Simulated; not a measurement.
# NbAs4: results and run times by method

The system is a crystal of composition NbAs4. A run at the r²SCAN level (5 atoms, 12×12×4 k mesh) needed 19 s, on 1 thread of an Intel Xeon 6975P-C (Granite Rapids). Every run below took under five minutes.

Cell: 5 atoms, space group P-3m1, edges of 3.476, 3.476 and 10.329 Å, angles of 90°, 90° and 120°, 21.62 Å³ per atom. Single points with forces and stress, computed with an electronic-structure code. Settings: a 12×12×4 k mesh; no spin polarisation. Each one ran with 1 thread of an Intel Xeon 6975P-C (Granite Rapids).
- PBE (plane waves to 420 eV with PAW; also bands on a path, DOS, Bader charges, populations and fields on a grid): 78 s; no gap, pressure 0.0 GPa, largest force 0.006 eV/Å
- r²SCAN (plane waves to 500 eV with PAW): 19 s; no gap, pressure −1.0 GPa, largest force 0.523 eV/Å

No cost ratio is given, since the runs differ in settings.

The r²SCAN run was launched with `dft run input.yaml --threads 1 --pin off --max-ram 2560MiB --backend cpu --events-out ev --progress --plain --runs-dir out`.

Times are wall-clock times, each measured once on a shared host, where other jobs can slow it. The times of the program are those of a development build of December 2026. Results belong to these settings; their convergence is not shown here.
